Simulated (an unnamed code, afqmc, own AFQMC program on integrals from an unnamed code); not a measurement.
# How long does AFQMC/CISD take for SiHO?

SiHO has 3 atoms, and is taken here with a charge of +1 and with spin multiplicity 3, which need not be its ground state. A run at the AFQMC/CISD/cc-pVTZ level (78 basis functions) took 2.6 min in afqmc, on one NVIDIA H100 GPU and 2 threads of an AMD EPYC 7R13 (Zen 3), building on an earlier run.

Neighbour distances: Si–O 1.52 Å, Si–H 1.53 Å. Single points, computed with the unnamed code. Settings: unrestricted.

| Method | Basis | Energy (hartree) | Correlation energy (hartree) | Hardware | Notes |
| --- | --- | --- | --- | --- | --- |
| PBE | cc-pVDZ (37 functions) | −364.60765 | – | 1 thread, Intel Xeon 6975P-C (Granite Rapids) |  |
| revPBE | cc-pVDZ (37 functions) | −364.75704 | – | 1 thread, Intel Xeon 6975P-C (Granite Rapids) |  |
| r²SCAN | cc-pVDZ (37 functions) | −364.77492 | – | 1 thread, Intel Xeon 6975P-C (Granite Rapids) |  |
| HF | cc-pVDZ (37 functions) | −363.97524 | – | 1 thread, Intel Xeon 6975P-C (Granite Rapids) |  |
| B3LYP | cc-pVDZ (37 functions) | −364.85633 | – | 1 thread, Intel Xeon 6975P-C (Granite Rapids) |  |
| PBE0 | cc-pVDZ (37 functions) | −364.63479 | – | 1 thread, Intel Xeon 6975P-C (Granite Rapids) |  |
| ωB97M-V | cc-pVDZ (37 functions) | −364.79693 | – | 1 thread, Intel Xeon 6975P-C (Granite Rapids) |  |
| B2PLYP | cc-pVDZ (37 functions) | −364.65338 | – | 1 thread, Intel Xeon 6975P-C (Granite Rapids) | 6 frozen orbitals |
| MP2 | cc-pVDZ (37 functions) | −364.16858 | −0.19333 | 1 thread, Intel Xeon 6975P-C (Granite Rapids) | 6 frozen orbitals |
| RPA@PBE | cc-pVDZ (37 functions) | −364.31312 | −0.37173 | 1 thread, Intel Xeon 6975P-C (Granite Rapids) | 6 frozen orbitals |
| CCSD(T) | cc-pVDZ (37 functions) | −364.19944 | −0.22419 | 1 thread, Intel Xeon 6975P-C (Granite Rapids) | 6 frozen orbitals |
| CCSD(T) | def2-QZVPP (157 functions) | −364.34670 | −0.30221 | 1 × NVIDIA H100 + 1 thread, AMD EPYC 7R13 (Zen 3) | 6 frozen orbitals |
| CCSDT | def2-SVP (37 functions) | −364.04438 | −0.22443 | 1 thread, Intel Xeon 6975P-C (Granite Rapids) | 6 frozen orbitals; density fitting; also forces |
| CCSDT(Q) | cc-pVDZ (37 functions) | −364.20112 | −0.22588 | 1 thread, Intel Xeon 6975P-C (Granite Rapids) | 6 frozen orbitals |

No ratio to PBE/cc-pVDZ is drawn for the higher levels, because of different hardware or settings or searches for a lower state. CCSDT(Q)/cc-pVDZ lies 1.68 millihartree below CCSD(T)/cc-pVDZ.

The geometry is the same as above. Single points, run with afqmc (an in-house AFQMC program). Settings: unrestricted; 10 correlated electrons; integrals made beforehand.

| Method | Basis | Energy (hartree) | Wall time | Hardware | Notes |
| --- | --- | --- | --- | --- | --- |
| AFQMC/CISD | cc-pVDZ (37 functions) | −364.20071 | 4.6 min | 1 thread, Intel Xeon Platinum 8375C (Ice Lake) | phaseless, with the CISD trial state; statistical error 0.56 millihartree; time includes a release of the constraint |
| AFQMC/CISD | cc-pVTZ (78 functions) | −364.31243 | 2.6 min | 1 × NVIDIA H100 + 2 threads, AMD EPYC 7R13 (Zen 3) | phaseless, with the CISD trial state; statistical error 0.15 millihartree; time includes a release of the constraint |

No ratio is drawn from the two times, since the runs differ in hardware and settings.

The AFQMC/CISD/cc-pVTZ run was launched with `afqmc ham --method phaseless --trial cisd --walkers 1200 --populations 20 --least-time 60 --time-step 0.005 --steps-per-block 50 --equilibration-blocks 28 --max-blocks 4000 --target-error 0.00019 --factor-cut 1e-05 --start spin_pure --seed 4020 --release-times 0.24,0.51,0.99,1.62,2.4 --release-step 0.03 --release-every 3 --taylor-order 6`.

Each time is the wall time of a single run on a host shared with other jobs, which makes it rough. Other jobs may have used the GPU too. Results belong to these settings; their convergence is not shown here.
